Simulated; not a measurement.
# C3H9N6Nd: results and run times by method

C3H9N6Nd has 19 atoms, and is taken here as neutral and with spin multiplicity 4, which need not be its ground state. A run at the RPA@PBE/def2-SVP level (249 basis functions) needed 30 s, on 4 threads of an AMD EPYC 9R45 (Zen 5), building on an earlier run. Every run below took under five minutes.

Neighbour distances include: Nd–N 2.47 Å, Nd–C 2.86 Å, C–N 1.33 Å, N–H 1.02 Å. Single points, computed with an electronic-structure code. Settings: unrestricted; no search from other starts; core potential; started from an earlier run. Hardware for each run: 4 threads of an AMD EPYC 9R45 (Zen 5).
- PBE-D4 (def2-SVP, 249 functions): 25 s; energy −1008.92926 hartree
- r²SCAN-D4 (def2-TZVP, 426 functions; also forces): 3.3 min; energy −1009.81898 hartree, dipole 0.36 D
- B3LYP-D4 (def2-TZVP, 426 functions): 1.7 min; energy −1010.08907 hartree
- PBE0-D4 (def2-SVP, 249 functions): 36 s; energy −1008.90580 hartree
- MP2 (def2-SVP, 249 functions; 13 frozen orbitals): 29 s; energy −1007.31031 hartree, correlation energy −2.22893 hartree
- RPA@PBE (def2-SVP, 249 functions; 13 frozen orbitals): 30 s; energy −1008.20528 hartree, correlation energy −3.30944 hartree

No ratio to PBE-D4/def2-SVP is drawn for the higher levels, because of different settings or a start from an earlier run.

The RPA@PBE/def2-SVP run was launched with `dft run in.yaml --threads 4 --pin off --events-out ev --progress --plain --max-ram 6963MiB`.

Times are wall-clock times, each measured once on a shared host, where other jobs can slow it. The times of the program are those of a development build of December 2026. Results belong to these settings; their convergence is not shown here.
